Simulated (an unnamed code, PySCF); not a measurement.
The cost of calculations on TaCl4

TaCl4 has 5 atoms, and is taken here as neutral and with spin multiplicity 2. A run at the CCSD(T)/def2-SVP level (104 basis functions) needed 14 s in the unnamed code, on 8 threads of an Arm Neoverse V1.

Neighbour distances: Ta–Cl 2.31 Å. Single points, run with the unnamed code. Settings: def2-SVP (104 functions); unrestricted; core potential. Hardware for each run: 8 threads of an Arm Neoverse V1.

Method   Energy (hartree)  Correlation energy (hartree)  Wall time  Notes
BLYP     −1897.44793       –                             2.6 s
PBE      −1896.76012       –                             2.0 s
r²SCAN   −1897.40545       –                             4.5 s
HF       −1894.06495       –                             2.4 s
B3LYP    −1897.55207       –                             2.4 s
PBE0-D4  −1896.87071       –                             2.5 s
ωB97M-V  −1897.31230       –                             14 s
B2PLYP   −1896.74051       –                             4.5 s      20 frozen orbitals
MP2      −1894.83798       −0.77303                      2.5 s      20 frozen orbitals
RPA@PBE  −1895.21049       −1.21727                      3.9 s      20 frozen orbitals
CCSD(T)  −1894.90035       −0.83540                      14 s       20 frozen orbitals

No ratio to PBE is drawn for the higher levels, because of different settings or searches for a lower state. MP2 gives 93 % of the correlation energy of CCSD(T).

Another geometry was used too. Neighbour distances: Ta–Cl 2.28 Å. Single points, computed with PySCF 2.14.0. Settings: unrestricted; density fitting; core potential. Hardware for each run: 2 threads of an Intel Xeon 6975P-C (Granite Rapids).

Method     Basis                       Energy (hartree)  Correlation energy (hartree)  Notes
PBE-D4     def2-TZVPP (224 functions)  −1897.42024       –
r²SCAN-D4  def2-TZVPP (224 functions)  −1898.04851       –
ωB97M-V    def2-TZVPP (224 functions)  −1897.95360       –
PBE-QIDH   def2-TZVPP (224 functions)  −1897.08957       –                             20 frozen orbitals
MP2        def2-TZVPP (224 functions)  −1895.83577       −1.12077                      20 frozen orbitals
CCSD(T)    def2-SVP (104 functions)    −1894.90057       −0.83811                      20 frozen orbitals

The CCSD(T)/def2-SVP (unnamed code) run was launched with:
    dft run job.yaml --threads 8 --pin off --max-ram 17400MiB --events-out events.jsonl --progress --plain --runs-dir runs

Times are wall-clock times, each measured once on a host shared with other jobs, which makes it rough. The times of the unnamed code are those of a development build of December 2026. Unless noted, its times include a search for a lower state from other starts. Results belong to these settings; their convergence is not shown here.
